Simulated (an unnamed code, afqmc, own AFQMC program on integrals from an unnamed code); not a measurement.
# The cost of calculations on CHGaGe

CHGaGe has 4 atoms, and is taken here as neutral and with spin multiplicity 1. A run at the CCSDT(Q)/cc-pVDZ level (73 basis functions) finished in 28 s in the unnamed code, on 1 thread of an Arm Neoverse N1.

Neighbour distances: Ga–Ge 3.01 Å, Ge–C 1.77 Å, Ga–C 1.77 Å, Ga–H 1.54 Å. Single points, computed with the unnamed code.

| Method | Basis | Energy (hartree) | Correlation energy (hartree) | HOMO–LUMO gap (eV) | Dipole (D) | Wall time | Hardware | Notes |
| --- | --- | --- | --- | --- | --- | --- | --- | --- |
| LDA | cc-pVDZ (73 functions) | −4033.86539 | – | – | – | 1.6 s | 1 thread, Arm Neoverse N1 |  |
| PBE | cc-pVDZ (73 functions) | −4039.75559 | – | 3.07 | – | 3.0 s | 1 thread, Arm Neoverse N1 |  |
| r²SCAN | cc-pVDZ (73 functions) | −4040.35797 | – | – | 2.58 | 9.5 s | 1 thread, Arm Neoverse N1 | also forces |
| HF | cc-pVDZ (73 functions) | −4036.89492 | – | – | – | 18 s | 1 thread, Arm Neoverse N1 | unrestricted |
| B3LYP | cc-pVDZ (73 functions) | −4040.50312 | – | – | – | 5.5 s | 1 thread, Arm Neoverse N1 |  |
| PBE0 | cc-pVDZ (73 functions) | −4039.84152 | – | 4.72 | 2.63 | 7.0 s | 1 thread, Arm Neoverse N1 | also forces |
| ωB97M-V | cc-pVDZ (73 functions) | −4040.17490 | – | 8.46 | 2.71 | 24 s | 1 thread, Arm Neoverse N1 | also forces |
| B2PLYP | cc-pVDZ (73 functions) | −4039.53602 | – | – | – | 8.0 s | 1 thread, Arm Neoverse N1 | 29 frozen orbitals |
| MP2 | cc-pVDZ (73 functions) | −4037.16711 | −0.27219 | – | – | 3.8 s | 1 thread, Arm Neoverse N1 | 29 frozen orbitals |
| RPA@PBE | cc-pVDZ (73 functions) | −4037.29903 | −0.45197 | – | – | 7.5 s | 1 thread, Arm Neoverse N1 | 29 frozen orbitals |
| MRCISD+Q(8,8) | cc-pVDZ (73 functions) | −4037.19952 | – | – | – | 42 s | 1 thread, Arm Neoverse N1 | frozen core |
| CCSD(T) | cc-pVDZ (73 functions) | −4037.20031 | −0.30540 | – | – | 10 s | 1 thread, Arm Neoverse N1 | 29 frozen orbitals; also forces |
| CCSD(T) | def2-TZVPP (141 functions) | −4037.32602 | −0.35521 | – | – | 8.0 s | 1 thread, Arm Neoverse V2 | 29 frozen orbitals |
| BCCD(T) | cc-pVDZ (73 functions) | −4037.20052 | −0.30560 | – | – | 5.5 s | 1 thread, Arm Neoverse N1 | 29 frozen orbitals |
| CCSDT | 6-31G (69 functions) | −4036.49106 | −0.21921 | – | – | 13 s | 1 thread, Arm Neoverse N1 | 29 frozen orbitals |
| CCSDT(Q) | cc-pVDZ (73 functions) | −4037.20291 | −0.30798 | – | – | 28 s | 1 thread, Arm Neoverse N1 | 29 frozen orbitals |
| CCSDTQ | STO-3G (42 functions) | −3990.70456 | −0.18840 | – | – | 16 s | 1 thread, Arm Neoverse N1 | 29 frozen orbitals |

On like hardware and at like settings, MRCISD+Q(8,8)/cc-pVDZ took about 14 times as long as PBE/cc-pVDZ, BCCD(T)/cc-pVDZ about 1.9 times and CCSDT(Q)/cc-pVDZ about 9.4 times. No ratio to PBE/cc-pVDZ is drawn for some of the others, since the runs differ in hardware or settings. CCSDT(Q)/cc-pVDZ lies 2.60 millihartree below CCSD(T)/cc-pVDZ.

The geometry is the same as above. Single point, run with afqmc (an in-house AFQMC program). Settings: cc-pVDZ (73 functions); 12 correlated electrons; integrals made beforehand. AFQMC/CISD (phaseless, with the CISD trial state; statistical error 1.08 millihartree) result: energy −4037.20052 hartree.

The CCSDT(Q)/cc-pVDZ run was launched with `dft run in.yaml --threads 1 --pin off --events-out ev --progress --plain --max-ram 2393MiB`.

Each time is the wall time of a single run on a host shared with other jobs, which makes it rough. The unnamed code was a development build of December 2026, and later builds may differ in speed. Unless noted, its times include a search for a lower state from other starts. Results belong to these settings; their convergence is not shown here.
